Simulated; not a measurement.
Timings for LiH2OBr: PBE and r²SCAN

The system is a crystal of composition LiH2OBr. A run at the r²SCAN level (20 atoms, 4×4×3 k mesh) took 36 s, on 1 thread of an Arm Neoverse V2. Every run below took under a minute.

Cell: 20 atoms, space group Cmcm, edges of 5.773, 5.773 and 8.046 Å, angles of 90°, 90° and 90.5°, 13.41 Å³ per atom. Single points with forces, stress, populations and field gradients, computed with an electronic-structure code. Settings: a 4×4×3 k mesh; no spin polarisation. Hardware for each run: 1 thread of an Arm Neoverse V2.

Method  Basis        Gap (eV)  Pressure (GPa)  Largest force (eV/Å)  Wall time  Notes
PBE     PAW, 420 eV  4.30      −0.6            0.137                 13 s
r²SCAN  PAW, 500 eV  4.95      −2.2            0.641                 36 s       also fields on a grid

No ratio is drawn from the two times, since the runs differ in settings.

The r²SCAN run was launched with:
    dft run input.yaml --threads 1 --pin off --max-ram 2560MiB --backend cpu --events-out ev --progress --plain --runs-dir out

Times are wall-clock times, each measured once on a host shared with other jobs, which makes it rough. The times of the program are those of a development build of December 2026. Gaps are read on the k mesh, which can miss the band edges. The results hold for the settings shown, and need not be converged.
